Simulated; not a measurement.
# Si3NH4F: results and run times by method

Si3NH4F (SMILES F[Si]1=[SiH]N[SiH2]1) has 9 atoms, and is taken here as neutral and with spin multiplicity 1. A run at the r²SCAN-D4/def2-SVP level (102 basis functions) finished in 1.0 s, on 2 threads of an Intel Xeon 6975P-C (Granite Rapids). Every run below took under ten seconds.

Neighbour distances include: Si–Si 2.33 to 2.36 Å, Si–F 1.68 Å, Si–N 1.70 to 1.78 Å, Si–H 1.47 to 1.49 Å. Single points, computed with an electronic-structure code. Hardware for each run: 2 threads of an Intel Xeon 6975P-C (Granite Rapids).
- r²SCAN-D4 (def2-SVP, 102 functions; no search from other starts): 1.0 s; energy −1024.93198 hartree, HOMO–LUMO gap 1.61 eV
- HF (STO-3G, 41 functions): 0.14 s; energy −1010.87307 hartree

No ratio is drawn from the two times, since the runs differ in settings.

The r²SCAN-D4/def2-SVP run was launched with `dft run input.yaml --threads 2 --pin off --max-ram 4350MiB --events-out events.jsonl --progress --plain --runs-dir runs`.

Times are wall-clock times, each measured once on a host shared with other jobs, which makes it rough. The times of the program are those of a development build of December 2026. Unless noted, its times include a search for a lower state from other starts. The results hold for the settings shown, and need not be converged.
